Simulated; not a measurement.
# CH4AlBO: results and run times by method

CH4AlBO (SMILES C[B]1[O][AlH]1) has 8 atoms, and is taken here as neutral and with spin multiplicity 1. A run at the CCSD(T)/def2-TZVPP level (191 basis functions) finished in 40 s, on 2 threads of an Arm Neoverse V1. Every run below took under a minute.

Neighbour distances include: Al–O 1.82 Å, Al–B 2.01 Å, B–O 1.33 Å, B–C 1.55 Å. Single points, run with an electronic-structure code. Each run used 2 threads of an Arm Neoverse V1.

| Method | Basis | Energy (hartree) | Correlation energy (hartree) | HOMO–LUMO gap (eV) | Dipole (D) | Wall time | Notes |
| --- | --- | --- | --- | --- | --- | --- | --- |
| BLYP-D4 | def2-TZVPP (191 functions) | −383.08359 | – | 2.71 | – | 2.4 s |  |
| revPBE-D4 | def2-TZVPP (191 functions) | −383.03069 | – | 2.72 | – | 2.1 s |  |
| B97M-V | def2-TZVPP (191 functions) | −383.04792 | – | 3.04 | – | 9.0 s |  |
| r²SCAN-D4 | def2-TZVPP (191 functions) | −383.00678 | – | 3.06 | 1.01 | 4.7 s | also forces |
| BHLYP-D4 | def2-TZVPP (191 functions) | −383.04193 | – | 6.18 | – | 2.7 s |  |
| HSE06-D4 | def2-TZVPP (191 functions) | −382.81886 | – | 3.70 | – | 2.9 s |  |
| PBE0-D4 | def2-TZVPP (191 functions) | −382.83272 | – | 4.46 | – | 2.6 s |  |
| B2PLYP | def2-TZVPP (191 functions) | −382.88343 | – | – | – | 4.9 s | 8 frozen orbitals |
| MP2 | def2-QZVPP (361 functions) | −382.38793 | −0.62157 | – | – | 19 s | 8 frozen orbitals |
| RPA@PBE | def2-TZVPP (191 functions) | −382.67523 | −0.96817 | – | – | 6.0 s | 8 frozen orbitals |
| CCSD(T) | def2-TZVPP (191 functions) | −382.38705 | −0.63460 | – | – | 40 s | 8 frozen orbitals |

On like hardware and at like settings, B2PLYP/def2-TZVPP took about 2.1 times as long as BLYP-D4/def2-TZVPP, RPA@PBE/def2-TZVPP about 2.5 times and CCSD(T)/def2-TZVPP about 17 times. No ratio to BLYP-D4/def2-TZVPP is drawn for r²SCAN-D4/def2-TZVPP or MP2/def2-QZVPP, since the runs differ in settings.

The CCSD(T)/def2-TZVPP run was launched with `dft run in.yaml --threads 2 --pin off --events-out ev --progress --plain --max-ram 4352MiB`.

Each time is the wall time of a single run on a shared host, where other jobs can slow it. The program was a development build of December 2026, and later builds may differ in speed. Unless noted, its times include a search for a lower state from other starts. The results hold for the settings shown, and need not be converged.
